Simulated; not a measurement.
# AlBr at 10 levels of theory: results, times and hardware

AlBr has 2 atoms, and is taken here with a charge of +1 and with spin multiplicity 2. A run at the CCSDT(Q)/cc-pVTZ level (77 basis functions) finished in 69 s, on 1 thread of an Arm Neoverse V2.

Neighbour distances: Al–Br 2.53 Å. Single points, computed with an electronic-structure code. Settings: cc-pVTZ (77 functions); unrestricted. Hardware for each run: 1 thread of an Arm Neoverse V2.

| Method | Energy (hartree) | Correlation energy (hartree) | Wall time | Notes |
| --- | --- | --- | --- | --- |
| PBE | −2815.82306 | – | 3.4 s |  |
| r²SCAN | −2816.29879 | – | 9.0 s |  |
| HF | −2814.13448 | – | 2.1 s |  |
| B3LYP | −2816.39319 | – | 3.0 s |  |
| HSE06 | −2815.92953 | – | 5.5 s |  |
| PBE0 | −2815.93048 | – | 2.8 s |  |
| B2PLYP | −2815.81257 | – | 6.5 s | 19 frozen orbitals |
| RPA@PBE | −2814.45197 | −0.34442 | 6.0 s | 19 frozen orbitals |
| CCSD(T) | −2814.34858 | −0.21409 | 10 s | 19 frozen orbitals |
| CCSDT(Q) | −2814.35026 | −0.21577 | 69 s | 19 frozen orbitals |

No ratio to PBE is drawn for the higher levels, because of searches for a lower state. CCSDT(Q) lies 1.68 millihartree below CCSD(T).

The CCSDT(Q) run was launched with `dft run in.yaml --threads 1 --pin off --events-out ev --progress --plain --max-ram 2393MiB`.

Each time is the wall time of a single run on a shared host, where other jobs can slow it. The program was a development build of December 2026, and later builds may differ in speed. Unless noted, its times include a search for a lower state from other starts. The results hold for the settings shown, and need not be converged.
